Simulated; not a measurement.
# AlBHO: results and run times by method

AlBHO has 4 atoms, and is taken here with a charge of +1 and with spin multiplicity 3, which need not be its ground state. A run at the CCSDT(Q)/cc-pVDZ level (51 basis functions) needed 45 s, on 1 thread of an AMD EPYC 9R45 (Zen 5).

Neighbour distances: Al–O 1.60 Å, Al–B 2.03 Å, B–H 1.18 Å. Single points, computed with an electronic-structure code. Settings: cc-pVDZ (51 functions). Each run used 1 thread of an AMD EPYC 9R45 (Zen 5).

| Method | Energy (hartree) | Correlation energy (hartree) | Wall time | Notes |
| --- | --- | --- | --- | --- |
| BLYP | −342.61219 | – | 3.4 s | unrestricted |
| PBE | −342.36216 | – | 3.5 s | unrestricted |
| r²SCAN | −342.54594 | – | 6.5 s | unrestricted |
| HF | −341.65760 | – | 1.0 s | unrestricted |
| B3LYP | −342.65118 | – | 2.4 s | unrestricted |
| PBE0 | −342.39604 | – | 2.5 s | unrestricted |
| ωB97M-V | −342.58034 | – | 8.5 s | unrestricted |
| B2PLYP | −342.42008 | – | 3.0 s | 7 frozen orbitals; unrestricted |
| RPA@PBE | −342.06591 | −0.43210 | 5.5 s | 7 frozen orbitals; unrestricted |
| SC-NEVPT2(10,10) | −341.88020 | – | 59 s | frozen core; restricted open-shell |
| CCSD | −341.91885 | −0.26125 | 4.7 s | 7 frozen orbitals; unrestricted |
| CCSD(T) | −341.92457 | −0.26696 | 5.5 s | 7 frozen orbitals; unrestricted |
| CCSDT(Q) | −341.92668 | −0.26907 | 45 s | 7 frozen orbitals; unrestricted |

No ratio to PBE is drawn for the higher levels, because of different settings or searches for a lower state. CCSDT(Q) lies 2.11 millihartree below CCSD(T).

The CCSDT(Q) run was launched with `dft run in.yaml --threads 1 --pin off --events-out ev --progress --plain --max-ram 2393MiB`.

Times are wall-clock times, each measured once on a shared host, where other jobs can slow it. The times of the program are those of a development build of December 2026. Unless noted, its times include a search for a lower state from other starts. The results hold for the settings shown, and need not be converged.
